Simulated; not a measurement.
# The cost of calculations on C4B

C4B has 5 atoms, and is taken here as neutral and with spin multiplicity 2. A run at the CCSD(T)/def2-TZVPP level (155 basis functions) took 36 s, on 4 threads of an Intel Xeon Platinum 8259CL (Cascade Lake), building on an earlier run.

Neighbour distances: C–C 1.27 Å, B–C 1.42 Å. Single points, computed with an electronic-structure code. Settings: unrestricted; no search from other starts; started from an earlier run. Each one ran with 4 threads of an Intel Xeon Platinum 8259CL (Cascade Lake).

| Method | Basis | Energy (hartree) | Correlation energy (hartree) | Dipole (D) | Wall time | Notes |
| --- | --- | --- | --- | --- | --- | --- |
| PBE-D4 | def2-TZVP (155 functions) | −176.78182 | – | 0.55 | 1.9 s | also forces |
| r²SCAN-D4 | def2-TZVP (155 functions) | −176.89873 | – | – | 4.7 s |  |
| BHLYP-D4 | def2-TZVP (155 functions) | −176.89752 | – | – | 4.3 s |  |
| LC-ωPBE | def2-TZVP (155 functions) | −176.80203 | – | – | 4.3 s |  |
| PBE0-D4 | def2-TZVP (155 functions) | −176.76638 | – | – | 4.6 s |  |
| CCSD(T) | def2-TZVPP (155 functions) | −176.57905 | −0.66156 | – | 36 s | 5 frozen orbitals |

No ratio to PBE-D4/def2-TZVP is drawn for the higher levels, since the runs differ in settings. ⟨S²⟩ of the unrestricted determinant reaches 1.15, against 0.75 for a pure spin state. The T1 diagnostic reaches 0.055, so coupled cluster is less dependable here than usual.

The CCSD(T)/def2-TZVPP run was launched with `dft run in.yaml --threads 4 --pin off --events-out ev --progress --plain --max-ram 3916MiB`.

Each time is the wall time of a single run on a shared host, where other jobs can slow it. The times of the program are those of a development build of December 2026. The results hold for the settings shown, and need not be converged.
